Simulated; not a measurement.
# How long does CCSD(T) take for C2H4BrF?

C2H4BrF has 8 atoms, and is taken here as neutral and with spin multiplicity 1. A run at the CCSD(T)/def2-TZVPP level (197 basis functions) needed 75 s, on 4 threads of an Arm Neoverse V2. Every run below took under five minutes.

Neighbour distances: C–F 1.29 Å, C–C 1.39 Å, C–H 1.08 to 1.23 Å. No bond of normal length joins Br and C2H4F, which come within 1.96 Å. The geometry comes from a search for a transition state. Single points, computed with an electronic-structure code. Each one ran with 4 threads of an Arm Neoverse V2.

| Method | Basis | Energy (hartree) | Correlation energy (hartree) | HOMO–LUMO gap (eV) | Wall time | Notes |
| --- | --- | --- | --- | --- | --- | --- |
| BLYP-D4 | def2-TZVPP (197 functions) | −2752.60937 | – | – | 1.2 s |  |
| PBE-D4 | def2-TZVPP (197 functions) | −2752.03679 | – | – | 1.2 s |  |
| B97M-V | def2-TZVPP (197 functions) | −2752.11556 | – | – | 5.5 s |  |
| r²SCAN-D4 | def2-TZVPP (197 functions) | −2752.51362 | – | – | 2.7 s |  |
| HF | STO-3G (37 functions) | −2719.65241 | – | – | 0.10 s |  |
| B3LYP-D4 | def2-TZVPP (197 functions) | −2752.65582 | – | – | 1.6 s |  |
| PBE0-D4 | def2-TZVPP (197 functions) | −2752.12612 | – | 3.44 | 1.8 s |  |
| ωB97M-V | def2-TZVPP (197 functions) | −2752.39446 | – | – | 6.0 s |  |
| PBE-QIDH | def2-TZVPP (197 functions) | −2751.78142 | – | – | 3.6 s | 12 frozen orbitals |
| MP2 | def2-QZVPP (380 functions) | −2751.19145 | −1.23478 | – | 12 s | 12 frozen orbitals |
| RPA@PBE | def2-TZVPP (197 functions) | −2751.21193 | −1.37722 | – | 3.2 s | 12 frozen orbitals |
| CCSD(T) | def2-TZVPP (197 functions) | −2750.82839 | −0.92938 | – | 75 s | 12 frozen orbitals |

With matching settings and hardware, PBE-QIDH/def2-TZVPP took about 3.0 times as long as PBE-D4/def2-TZVPP, RPA@PBE/def2-TZVPP about 2.7 times and CCSD(T)/def2-TZVPP about 62 times. No ratio to PBE-D4/def2-TZVPP is drawn for MP2/def2-QZVPP, since the runs differ in settings.

The CCSD(T)/def2-TZVPP run was launched with `dft run in.yaml --threads 4 --pin off --events-out ev --progress --plain --max-ram 9574MiB`.

Each time is the wall time of a single run on a shared host, where other jobs can slow it. The times of the program are those of a development build of December 2026. Unless noted, its times include a search for a lower state from other starts. Results belong to these settings; their convergence is not shown here.
